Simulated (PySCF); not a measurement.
# What ωB97X-D and B3LYP cost for C5H7GeNSe

C5H7GeNSe (SMILES C=CC(=CC#N)[Se][GeH3]) has 15 atoms, and is taken here as neutral and with spin multiplicity 1. A run at the B3LYP/def2-SVP level (183 basis functions) took 14 s in PySCF, on 1 thread of an Arm Neoverse V1. Every run below took under a minute.

Neighbour distances include: Ge–Se 2.33 Å, C–Se 1.92 Å, C–N 1.15 Å, C–C 1.33 to 1.45 Å. NMR calculation, computed with PySCF 2.14.0 (with in-house routines). Settings: 6-31G* (162 functions); density fitting. ωB97X-D took 39 s on 1 thread of an Arm Neoverse V1. Result: mean C shielding 74.4 ppm, mean H shielding 27.15 ppm, HOMO–LUMO gap 8.30 eV.

The geometry is the same as above. Single point, run with PySCF 2.14.0 (with in-house routines). Settings: def2-SVP (183 functions); density fitting. B3LYP took 14 s on 1 thread of an Arm Neoverse V1. Result: energy −4727.33986 hartree, HOMO–LUMO gap 4.41 eV, dipole 4.30 D.

Times are wall-clock times, each measured once on a shared host, where other jobs can slow it. The results hold for the settings shown, and need not be converged.
